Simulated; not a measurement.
# C4H8Cl2 at 8 levels of theory: results, times and hardware

C4H8Cl2 has 14 atoms, and is taken here with a charge of +1 and with spin multiplicity 2. A run at the CCSD(T)/def2-TZVPP level (320 basis functions) took 79 s, on one NVIDIA H100 GPU and 2 threads of an AMD EPYC 7R13 (Zen 3). Every run below took under five minutes.

Neighbour distances: C–Cl 1.77 to 1.79 Å, C–C 1.51 to 1.52 Å, C–H 1.09 to 1.10 Å. Single points, computed with an electronic-structure code. Settings: unrestricted. Hardware for each run: one NVIDIA H100 GPU and 2 threads of an AMD EPYC 7R13 (Zen 3).

| Method | Basis | Energy (hartree) | Correlation energy (hartree) | Wall time | Notes |
| --- | --- | --- | --- | --- | --- |
| PBE-D4 | def2-TZVPP (320 functions) | −1076.78742 | – | 39 s |  |
| r²SCAN-D4 | def2-TZVPP (320 functions) | −1077.20903 | – | 47 s |  |
| B3LYP-D4 | def2-TZVPP (320 functions) | −1077.41091 | – | 23 s |  |
| PBE0-D4 | def2-TZVPP (320 functions) | −1076.86942 | – | 18 s |  |
| ωB97M-V | def2-TZVPP (320 functions) | −1077.20871 | – | 47 s |  |
| B2PLYP | def2-TZVPP (320 functions) | −1076.93415 | – | 27 s | 14 frozen orbitals |
| MP2 | def2-QZVPP (608 functions) | −1075.99948 | −1.11447 | 25 s | 14 frozen orbitals |
| CCSD(T) | def2-TZVPP (320 functions) | −1076.01396 | −1.16201 | 79 s | 14 frozen orbitals |

No ratio to PBE-D4/def2-TZVPP is drawn for the higher levels, because of different settings or searches for a lower state.

The CCSD(T)/def2-TZVPP run was launched with `dft run in.yaml --threads 2 --pin off --events-out ev --progress --plain --max-ram 32768MiB --backend cuda --devices 0, --max-vram 18GiB`.

Each time is the wall time of a single run on a host shared with other jobs, which makes it rough. Other jobs may have used the GPU too. The program was a development build of December 2026, and later builds may differ in speed. Unless noted, its times include a search for a lower state from other starts. Results belong to these settings; their convergence is not shown here.
